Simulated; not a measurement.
# What HF and r²SCAN cost for C5H7ClO

C5H7ClO (SMILES C=CC(Cl)=COC) has 14 atoms, and is taken here as neutral and with spin multiplicity 1. A run at the r²SCAN-D4/def2-SVP level (137 basis functions) finished in 5.1 s, on 2 threads of an Intel Xeon at 2.5 GHz (Skylake/Cascade Lake).

Neighbour distances: C–Cl 1.73 Å, C–O 1.35 to 1.41 Å, C–C 1.33 to 1.44 Å, C–H 1.08 to 1.10 Å. Single points, run with an electronic-structure code. Hardware for each run: 2 threads of an Intel Xeon at 2.5 GHz (Skylake/Cascade Lake).

| Method | Basis | Energy (hartree) | HOMO–LUMO gap (eV) | Wall time | Notes |
| --- | --- | --- | --- | --- | --- |
| r²SCAN-D4 | def2-SVP (137 functions) | −729.58171 | 3.85 | 5.1 s | no search from other starts |
| HF | STO-3G (46 functions) | −719.43787 | – | 0.78 s |  |

No cost ratio is given, since the runs differ in settings.

The r²SCAN-D4/def2-SVP run was launched with `dft run input.yaml --threads 2 --pin off --max-ram 5220MiB --events-out events.jsonl --progress --plain --runs-dir runs`.

Each time is the wall time of a single run on a shared host, where other jobs can slow it. The program was a development build of December 2026, and later builds may differ in speed. Unless noted, its times include a search for a lower state from other starts. Results belong to these settings; their convergence is not shown here.
